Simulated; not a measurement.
# Timings for GeSi2H: PBE, CCSDT(Q) and more

GeSi2H has 4 atoms, and is taken here with a charge of +1 and with spin multiplicity 1. A run at the CCSDT(Q)/cc-pVDZ level (68 basis functions) finished in 20 s, on 1 thread of an Arm Neoverse V2. Every run below took under five minutes.

Neighbour distances: Ge–Si 2.24 Å, Si–Si 2.24 Å, Ge–H 1.75 Å, Si–H 1.74 Å. Single points, computed with an electronic-structure code. Each one ran with 1 thread of an Arm Neoverse V2.

| Method | Basis | Energy (hartree) | Correlation energy (hartree) | Wall time | Notes |
| --- | --- | --- | --- | --- | --- |
| PBE | cc-pVDZ (68 functions) | −2655.57079 | – | 17 s | unrestricted |
| revPBE | cc-pVDZ (68 functions) | −2655.90545 | – | 18 s | unrestricted |
| r²SCAN | cc-pVDZ (68 functions) | −2656.09550 | – | 1.9 min | unrestricted; also forces |
| HF | cc-pVDZ (68 functions) | −2653.41153 | – | 14 s | unrestricted |
| B3LYP | cc-pVDZ (68 functions) | −2656.25317 | – | 13 s | unrestricted |
| HSE06 | cc-pVDZ (68 functions) | −2655.65036 | – | 25 s | unrestricted |
| ωB97M-V | cc-pVDZ (68 functions) | −2656.01467 | – | 64 s | unrestricted; also forces |
| B2PLYP | cc-pVDZ (68 functions) | −2655.49937 | – | 24 s | 24 frozen orbitals; unrestricted |
| MP2 | STO-3G (37 functions) | −2623.32329 | −0.13773 | 1.4 s | 24 frozen orbitals; also forces |
| RPA@PBE | cc-pVDZ (68 functions) | −2653.80874 | −0.45401 | 24 s | 24 frozen orbitals; unrestricted |
| FIC-NEVPT4(SD)(8,8) | cc-pVDZ (68 functions) | −2653.68286 | – | 22 s | frozen core |
| CCSD(T) | cc-pVDZ (68 functions) | −2653.69023 | −0.29197 | 7.0 s | 24 frozen orbitals; also forces |
| CCSDT(Q) | cc-pVDZ (68 functions) | −2653.69491 | −0.29664 | 20 s | 24 frozen orbitals |

On like hardware and at like settings, CCSDT(Q)/cc-pVDZ took about as long as FIC-NEVPT4(SD)(8,8)/cc-pVDZ. No ratio to FIC-NEVPT4(SD)(8,8)/cc-pVDZ is drawn for CCSD(T)/cc-pVDZ, since the runs differ in settings. ⟨S²⟩ of the unrestricted determinant reaches 1.00, against 0.00 for a pure spin state. CCSDT(Q)/cc-pVDZ lies 4.68 millihartree below CCSD(T)/cc-pVDZ.

The CCSDT(Q)/cc-pVDZ run was launched with `dft run in.yaml --threads 1 --pin off --events-out ev --progress --plain --max-ram 2393MiB`.

Each time is the wall time of a single run on a host shared with other jobs, which makes it rough. The program was a development build of December 2026, and later builds may differ in speed. Unless noted, its times include a search for a lower state from other starts. Results belong to these settings; their convergence is not shown here.
